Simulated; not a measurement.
# AlGeSiH3: results and run times by method

AlGeSiH3 has 6 atoms, and is taken here as neutral and with spin multiplicity 1. A run at the r²SCAN-D4/def2-SVP level (83 basis functions) finished in 6.6 s, on 1 thread of an AMD EPYC (Zen 3). Every run below took under ten seconds.

Neighbour distances: Ge–Si 2.36 Å, Al–Ge 2.56 Å, Al–Si 2.51 Å, Al–H 1.56 to 1.84 Å. Single points, run with an electronic-structure code. Hardware for each run: 1 thread of an AMD EPYC (Zen 3).
- r²SCAN-D4 (def2-SVP, 83 functions; no search from other starts): 6.6 s; energy −2610.14319 hartree
- HF (STO-3G, 39 functions): 1.4 s; energy −2577.92724 hartree

No ratio is drawn from the two times, since the runs differ in settings.

The r²SCAN-D4/def2-SVP run was launched with `dft run input.yaml --threads 1 --pin off --max-ram 2610MiB --events-out events.jsonl --progress --plain --runs-dir runs`.

Times are wall-clock times, each measured once on a host shared with other jobs, which makes it rough. The program was a development build of December 2026, and later builds may differ in speed. Unless noted, its times include a search for a lower state from other starts. Results belong to these settings; their convergence is not shown here.
